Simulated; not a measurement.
# RuO: results and run times by method

RuO has 2 atoms, and is taken here with a charge of +1 and with spin multiplicity 4, which need not be its ground state. A run at the CCSDT(Q)/def2-TZVP level (71 basis functions) took 89 s, on one NVIDIA H100 GPU and 1 thread of an AMD EPYC 7R13 (Zen 3). Every run below took under five minutes.

Neighbour distances: Ru–O 1.60 Å. Single points, computed with an electronic-structure code. Settings: core potential.

| Method | Basis | Energy (hartree) | Correlation energy (hartree) | Wall time | Hardware | Notes |
| --- | --- | --- | --- | --- | --- | --- |
| PBE | def2-SVP (45 functions) | −169.58935 | – | 12 s | 1 thread, Arm Neoverse V1 | unrestricted |
| r²SCAN | def2-SVP (45 functions) | −169.64008 | – | 19 s | 1 thread, Arm Neoverse V1 | unrestricted |
| HF | def2-SVP (45 functions) | −168.54361 | – | 2.5 s | 1 thread, Arm Neoverse V1 | unrestricted |
| B3LYP | def2-SVP (45 functions) | −169.66361 | – | 2.5 s | 1 thread, Arm Neoverse V1 | unrestricted |
| PBE0 | def2-SVP (45 functions) | −169.54264 | – | 2.8 s | 1 thread, Arm Neoverse V1 | unrestricted |
| ωB97M-V | def2-SVP (45 functions) | −169.52310 | – | 14 s | 1 thread, Arm Neoverse V1 | unrestricted |
| B2PLYP | def2-QZVPP (145 functions) | −169.55408 | – | 18 s | 1 × NVIDIA H100 + 2 threads, AMD EPYC 7R13 (Zen 3) | 5 frozen orbitals; unrestricted |
| PBE-QIDH | def2-SVP (45 functions) | −169.32005 | – | 4.3 s | 1 thread, Arm Neoverse V1 | 5 frozen orbitals; unrestricted |
| RPA@PBE | def2-SVP (45 functions) | −169.03494 | −0.52625 | 14 s | 1 thread, Arm Neoverse V1 | 5 frozen orbitals; unrestricted |
| CCSD(T) | def2-SVP (45 functions) | −168.90684 | −0.38235 | 15 s | 1 thread, Arm Neoverse V1 | 5 frozen orbitals; restricted open-shell |
| CCSDT(Q) | def2-SVP (45 functions) | −168.91324 | −0.36963 | 72 s | 1 thread, Arm Neoverse V1 | 5 frozen orbitals; unrestricted |

No ratio to PBE/def2-SVP is drawn for the higher levels, because of different hardware or settings or searches for a lower state. ⟨S²⟩ of the unrestricted determinant reaches 4.06, against 3.75 for a pure spin state. The T1 diagnostic reaches 0.075, so coupled cluster is less dependable here than usual.

Another geometry was used too. Neighbour distances: Ru–O 1.67 Å. Single points, computed with an electronic-structure code. Settings: unrestricted; core potential.

| Method | Basis | Energy (hartree) | Correlation energy (hartree) | Wall time | Hardware | Notes |
| --- | --- | --- | --- | --- | --- | --- |
| PBE | def2-SVP (45 functions) | −169.59643 | – | 11 s | 1 thread, Arm Neoverse V2 |  |
| MP2 | def2-SVP (45 functions) | −168.98771 | −0.42640 | 6.0 s | 1 thread, Arm Neoverse V2 | no frozen orbitals; also forces |
| CCSDT(Q) | def2-TZVP (71 functions) | −169.11441 | −0.44469 | 89 s | 1 × NVIDIA H100 + 1 thread, AMD EPYC 7R13 (Zen 3) | 5 frozen orbitals |

No ratio to PBE/def2-SVP is drawn for MP2/def2-SVP or CCSDT(Q)/def2-TZVP, since the runs differ in hardware or settings. ⟨S²⟩ of the unrestricted determinant reaches 4.52, against 3.75 for a pure spin state. The T1 diagnostic reaches 0.099, so coupled cluster is less dependable here than usual.

The CCSDT(Q)/def2-TZVP run was launched with `dft run in.yaml --threads 1 --pin off --events-out ev --progress --plain --max-ram 16896MiB --backend cuda --devices 0, --max-vram 18GiB`.

Times are wall-clock times, each measured once on a host shared with other jobs, which makes it rough. Other jobs may have used the GPU too. The program was a development build of December 2026, and later builds may differ in speed. Unless noted, its times include a search for a lower state from other starts. Results belong to these settings; their convergence is not shown here.
